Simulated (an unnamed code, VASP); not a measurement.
# Timings for BAs: PBE, B3LYP and more

The system is a crystal of composition BAs. A run at the B3LYP level (2 atoms, 6×4×3 k mesh) took 10 s in the unnamed code, on one NVIDIA H100 GPU and 2 threads of an AMD EPYC 7R13 (Zen 3).

Cell: 2 atoms, space group Pmmm, edges of 2.128, 3.174 and 4.951 Å, angles of 90°, 16.72 Å³ per atom. Single points with forces and stress, computed with the unnamed code.

| Method | Basis | k mesh | Gap (eV) | Pressure (GPa) | Wall time | Hardware | Notes |
| --- | --- | --- | --- | --- | --- | --- | --- |
| PBE | PAW, 420 eV | 12×8×6 | none | 5.6 | 3.1 s | 1 thread, Intel Xeon at 2.3 GHz | no spin polarisation; also fields on a grid |
| r²SCAN | PAW, 500 eV | 12×8×6 | none | 4.2 | 5.8 s | 2 threads, AMD EPYC 7R32 (Zen 2) | no spin polarisation; also bands on a path and band characters |
| B3LYP | PAW, 420 eV | 6×4×3 | none | 11.3 | 10 s | 1 × NVIDIA H100 + 2 threads, AMD EPYC 7R13 (Zen 3) | no spin polarisation; also fields on a grid |
| HSE06 | PAW, 420 eV | 6×4×3 | none | 6.3 | 18 s | 1 × NVIDIA H100 + 2 threads, AMD EPYC 7R13 (Zen 3) | no spin polarisation; also bands on a path and fields on a grid |
| PBE0+SOC | fully relativistic PAW, 420 eV | 5×4×3 | none | 3.5 | 57 s | 1 × NVIDIA H100 + 2 threads, AMD EPYC 7R13 (Zen 3) | noncollinear spin |

No ratio to PBE is drawn for the higher levels, since the runs differ in hardware and settings.

The cell is the same as above. Single points with forces and stress, computed with VASP 6.6.1. Settings: plane waves to 520 eV with PAW (As, B). Hardware for each run: 1 MPI rank on an Intel Xeon Platinum 8259CL (Cascade Lake).

| Method | k mesh | Gap (eV) | Pressure (GPa) | Notes |
| --- | --- | --- | --- | --- |
| PBEsol+SOC | 9×6×5 | – | 2.9 | noncollinear spin; also populations |
| r²SCAN+SOC | 9×6×5 | – | 4.1 | noncollinear spin; also populations |
| B3LYP | 6×4×3 | none | 11.4 | no spin polarisation; also fields on a grid |

The starting cell is the same as above. Relaxations of cell and atoms, computed with the unnamed code. Settings: plane waves to 420 eV with PAW; no spin polarisation.

| Method | k mesh | Relaxed volume (Å³/atom) | Gap (eV) | Wall time | Hardware |
| --- | --- | --- | --- | --- | --- |
| PBE | 12×8×6 | 12.97 | none | 38 s | 2 threads, Arm Neoverse V2 |
| B3LYP | 6×4×3 | 14.60 | none | 63 s | 1 × NVIDIA H100 + 2 threads, AMD EPYC 7R13 (Zen 3) |

No cost ratio is given, since the runs differ in hardware and settings.

Each step of the B3LYP (VASP) run was launched with `mpirun -np 1 vasp_std > vasp.out`.

Each time is the wall time of a single run on a shared host, where other jobs can slow it. Other jobs may have used the GPU too. The unnamed code was a development build of December 2026, and later builds may differ in speed. With spin, its times can include a search for a lower state. The 5×4×3 and 6×4×3 meshes are coarse, and a denser one would cost more. The results hold for the settings shown, and need not be converged.
